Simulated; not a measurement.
What MP2 and CCSD(T) cost for C2H5AlLi

C2H5AlLi (SMILES [CH3]1->[Li]2[Al]<-[CH2]12) has 9 atoms, and is taken here as neutral and with spin multiplicity 2. A run at the CCSD(T)/def2-SVP level (80 basis functions) took 9.3 s, on 2 threads of an Intel Xeon at 2.7 GHz.

Neighbour distances include: Al–C 2.17 Å, Li–Al 2.59 Å, C–C 1.54 Å, Li–C 2.08 to 2.16 Å. Single points, computed with an electronic-structure code. Settings: unrestricted. Each run used 2 threads of an Intel Xeon at 2.7 GHz.

Method   Basis                       Energy (hartree)  Correlation energy (hartree)  Wall time  Notes
MP2      def2-TZVPP (193 functions)  −328.45271        −0.45753                      15 s       7 frozen orbitals
CCSD(T)  def2-SVP (80 functions)     −328.22627        −0.40824                      9.3 s      7 frozen orbitals

No cost ratio is given, since the runs differ in settings.

The CCSD(T)/def2-SVP run was launched with:
    dft run input.yaml --threads 2 --pin off --max-ram 4350MiB --events-out events.jsonl --progress --plain --runs-dir runs

Each time is the wall time of a single run on a host shared with other jobs, which makes it rough. The times of the program are those of a development build of December 2026. Unless noted, its times include a search for a lower state from other starts. The results hold for the settings shown, and need not be converged.
